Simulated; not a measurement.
# Mo24FeSe50: results and run times by method

The system is a slab of composition Mo24FeSe50. A run at the HSE06 level (75 atoms, 1×1×1 k mesh) needed 9.1 min, on one NVIDIA GB300 GPU and 8 threads of an Arm Neoverse V2. Every run below took under ten minutes.

Cell: 75 atoms, edges of 16.337, 16.337 and 18.000 Å, angles of 90°, 90° and 120°. Single points with forces, populations and analysis of states, run with an electronic-structure code. Settings: a 1×1×1 k mesh; spin-polarised. Each one ran with one NVIDIA GB300 GPU and 8 threads of an Arm Neoverse V2.

| Method | Basis | Gap (eV) | Largest force (eV/Å) | Net moment (μB) | Wall time |
| --- | --- | --- | --- | --- | --- |
| r²SCAN | PAW, 500 eV | 0.45 | 0.255 | 2.00 | 46 s |
| HSE06 | PAW, 420 eV | – | 0.338 | – | 9.1 min |

No ratio is drawn from the two times, since the runs differ in settings. At one k point in this cell, the results of HSE06 may be off.

Times are wall-clock times, each measured once on a shared host, where other jobs can slow it. Other jobs may have used the GPU too. The program was a development build of December 2026, and later builds may differ in speed. With spin, its times can include a search for a lower state. Gaps lie between the cell's highest filled and lowest empty level on the k mesh. Results belong to these settings; their convergence is not shown here.
